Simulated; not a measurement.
CH3AlBrGa at 2 levels of theory: results, times and hardware

CH3AlBrGa (SMILES [Br][AlH-]1[CH2][Ga+]1) has 7 atoms, and is taken here as neutral and with spin multiplicity 3, which need not be its ground state. A run at the r²SCAN-D4/def2-SVP level (111 basis functions) needed 5.1 s, on 2 threads of an Intel Xeon at 2.7 GHz. Every run below took under a minute.

Neighbour distances include: Al–Br 2.28 Å, Ga–Al 2.61 Å, Ga–C 2.41 Å, Al–C 2.06 Å. Single points, run with an electronic-structure code. Settings: unrestricted. Hardware for each run: 2 threads of an Intel Xeon at 2.7 GHz.

Method     Basis                     Energy (hartree)  Wall time  Notes
r²SCAN-D4  def2-SVP (111 functions)  −4780.60579       5.1 s      no search from other starts
HF         STO-3G (53 functions)     −4723.78646       19 s

No cost ratio is given, since the runs differ in settings. ⟨S²⟩ of the unrestricted determinant reaches 2.42, against 2.00 for a pure spin state.

The r²SCAN-D4/def2-SVP run was launched with:
    dft run input.yaml --threads 2 --pin off --max-ram 4350MiB --events-out events.jsonl --progress --plain --runs-dir runs

Times are wall-clock times, each measured once on a shared host, where other jobs can slow it. The program was a development build of December 2026, and later builds may differ in speed. Unless noted, its times include a search for a lower state from other starts. The results hold for the settings shown, and need not be converged.
